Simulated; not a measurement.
What LDA and CCSD(T) cost for C2H2O2Se

C2H2O2Se (SMILES O=C1OC[Se]1) has 7 atoms, and is taken here as neutral and with spin multiplicity 1. A run at the CCSD(T)/def2-TZVPP level (200 basis functions) took 59 s, on 4 threads of a virtual AMD Turin. Every run below took under five minutes.

Neighbour distances: C–Se 1.94 to 1.95 Å, C–O 1.18 to 1.43 Å, C–H 1.09 Å. Single points, run with an electronic-structure code. Hardware for each run: 4 threads of a virtual AMD Turin.

Method     Basis                       Energy (hartree)  Correlation energy (hartree)  HOMO–LUMO gap (eV)  Dipole (D)  Wall time  Notes
LDA        def2-TZVPP (200 functions)  −2624.32453       –                             3.84                –           1.0 s
BLYP-D4    def2-TZVPP (200 functions)  −2629.50648       –                             3.81                –           1.3 s
B97M-V     def2-TZVPP (200 functions)  −2629.01585       –                             4.46                –           3.9 s
r²SCAN-D4  def2-TZVPP (200 functions)  −2629.37512       –                             4.29                3.55        2.3 s      also forces
HSE06-D4   def2-TZVPP (200 functions)  −2628.96376       –                             5.19                –           2.4 s
LC-ωPBE    def2-TZVPP (200 functions)  −2629.02009       –                             10.94               –           2.1 s
PBE0-D4    def2-TZVPP (200 functions)  −2628.97124       –                             5.97                –           1.9 s
B2PLYP     def2-TZVPP (200 functions)  −2628.95890       –                             –                   –           3.3 s      13 frozen orbitals
MP2        def2-QZVPP (377 functions)  −2628.00442       −1.40756                      –                   –           13 s       13 frozen orbitals
RPA@PBE    def2-TZVPP (200 functions)  −2628.05661       −1.58884                      –                   –           2.8 s      13 frozen orbitals
CCSD(T)    def2-TZVPP (200 functions)  −2627.64017       −1.10051                      –                   –           59 s       13 frozen orbitals

At the same numerical settings on the same kind of machine, B2PLYP/def2-TZVPP took about 3.2 times as long as LDA/def2-TZVPP, RPA@PBE/def2-TZVPP about 2.8 times and CCSD(T)/def2-TZVPP about 58 times. No ratio to LDA/def2-TZVPP is drawn for r²SCAN-D4/def2-TZVPP or MP2/def2-QZVPP, since the runs differ in settings.

Times are wall-clock times, each measured once on a host shared with other jobs, which makes it rough. The program was a development build of December 2026, and later builds may differ in speed. Unless noted, its times include a search for a lower state from other starts. The results hold for the settings shown, and need not be converged.
